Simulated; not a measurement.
CH4KNS at 2 levels of theory: results, times and hardware

CH4KNS (SMILES C[N]1[SH+][K-]1) has 8 atoms, and is taken here as neutral and with spin multiplicity 1. A run at the r²SCAN-D4/def2-SVP level (90 basis functions) finished in 1.9 s, on 2 threads of an Arm Neoverse V1. Every run below took under ten seconds.

Neighbour distances include: K–S 2.97 Å, K–N 2.42 Å, N–S 1.68 Å, C–N 1.43 Å. Single points, computed with an electronic-structure code. Each one ran with 2 threads of an Arm Neoverse V1.

Method     Basis                    Energy (hartree)  Wall time  Notes
r²SCAN-D4  def2-SVP (90 functions)  −1092.96119       1.9 s      no search from other starts
HF         STO-3G (36 functions)    −1079.66263       0.16 s

No ratio is drawn from the two times, since the runs differ in settings.

The r²SCAN-D4/def2-SVP run was launched with:
    dft run input.yaml --threads 2 --pin off --max-ram 4350MiB --events-out events.jsonl --progress --plain --runs-dir runs

Each time is the wall time of a single run on a shared host, where other jobs can slow it. The program was a development build of December 2026, and later builds may differ in speed. Unless noted, its times include a search for a lower state from other starts. The results hold for the settings shown, and need not be converged.
